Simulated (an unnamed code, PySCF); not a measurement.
What PBE and CCSD(T) cost for C6H5O

C6H5O (SMILES [O-]c1ccccc1) has 12 atoms, and is taken here with a charge of −1 and with spin multiplicity 1. A run at the CCSD(T)/def2-TZVPPD level (347 basis functions) took 22 s in the unnamed code, on one NVIDIA H100 GPU and 2 threads of an AMD EPYC 7R13 (Zen 3).

Neighbour distances: C–O 1.26 Å, C–C 1.38 to 1.44 Å, C–H 1.09 Å. Single points, computed with the unnamed code. Settings: def2-TZVPPD (347 functions).

Method        Energy (hartree)  Correlation energy (hartree)  HOMO–LUMO gap (eV)  Wall time  Hardware                                                Notes
LDA           −304.36555        –                             3.01                1.8 s      4 threads, Intel Xeon Platinum 8488C (Sapphire Rapids)
BLYP-D4       −306.94772        –                             2.64                2.9 s      4 threads, Intel Xeon Platinum 8488C (Sapphire Rapids)
B97M-V        −307.01594        –                             2.96                8.5 s      4 threads, Intel Xeon Platinum 8488C (Sapphire Rapids)
r²SCAN-D4     −306.85587        –                             3.54                5.5 s      4 threads, Intel Xeon Platinum 8488C (Sapphire Rapids)  also forces
CAM-B3LYP-D4  −306.87874        –                             5.84                5.5 s      4 threads, Intel Xeon Platinum 8488C (Sapphire Rapids)
HSE06-D4      −306.65652        –                             3.53                4.6 s      4 threads, Intel Xeon Platinum 8488C (Sapphire Rapids)
PBE0-D4       −306.67364        –                             4.21                4.2 s      4 threads, Intel Xeon Platinum 8488C (Sapphire Rapids)
B2PLYP        −306.77171        –                             –                   14 s       4 threads, Intel Xeon Platinum 8488C (Sapphire Rapids)  7 frozen orbitals
MP2           −306.30078        −1.20144                      –                   10 s       4 threads, Intel Xeon Platinum 8488C (Sapphire Rapids)  7 frozen orbitals
RPA@PBE       −306.90500        −1.87455                      –                   12 s       4 threads, Intel Xeon Platinum 8488C (Sapphire Rapids)  7 frozen orbitals
CCSD(T)       −306.37896        −1.27962                      –                   22 s       1 × NVIDIA H100 + 2 threads, AMD EPYC 7R13 (Zen 3)      7 frozen orbitals

At the same numerical settings on the same kind of machine, B2PLYP took about 7.5 times as long as LDA, MP2 about 5.6 times and RPA@PBE about 6.4 times. No ratio to LDA is drawn for r²SCAN-D4 or CCSD(T), since the runs differ in hardware or settings. The highest filled level lies above zero in at least one run, where the extra charge is then held only by the finite basis. MP2 gives 94 % of the correlation energy of CCSD(T).

Neighbour distances: C–O 1.26 Å, C–C 1.38 to 1.44 Å, C–H 1.09 Å. Single points, run with PySCF 2.14.0. Settings: density fitting. Each run used 2 threads of an AMD EPYC 7R43 (Zen 3).

Method     Basis                        Energy (hartree)  Correlation energy (hartree)  HOMO–LUMO gap (eV)  Notes
PBE-D4     def2-TZVPPD (347 functions)  −306.66184        –                             2.80
r²SCAN-D4  def2-TZVPPD (347 functions)  −306.85594        –                             3.53
PBE0-D4    def2-TZVPPD (347 functions)  −306.67366        –                             4.21
PBE-QIDH   def2-TZVPPD (347 functions)  −306.61081        –                             –                   7 frozen orbitals
MP2        def2-TZVPPD (347 functions)  −306.30027        −1.20113                      –                   7 frozen orbitals
CCSD(T)    def2-SVPD (183 functions)    −305.86399        −1.09632                      –                   7 frozen orbitals

The highest filled level lies above zero in at least one run, where the extra charge is then held only by the finite basis.

The CCSD(T)/def2-TZVPPD run was launched with:
    dft run in.yaml --threads 2 --pin off --events-out ev --progress --plain --max-ram 32768MiB --backend cuda --devices 0, --max-vram 18GiB

Times are wall-clock times, each measured once on a shared host, where other jobs can slow it. Other jobs may have used the GPU too. The unnamed code was a development build of December 2026, and later builds may differ in speed. Unless noted, its times include a search for a lower state from other starts. Results belong to these settings; their convergence is not shown here.
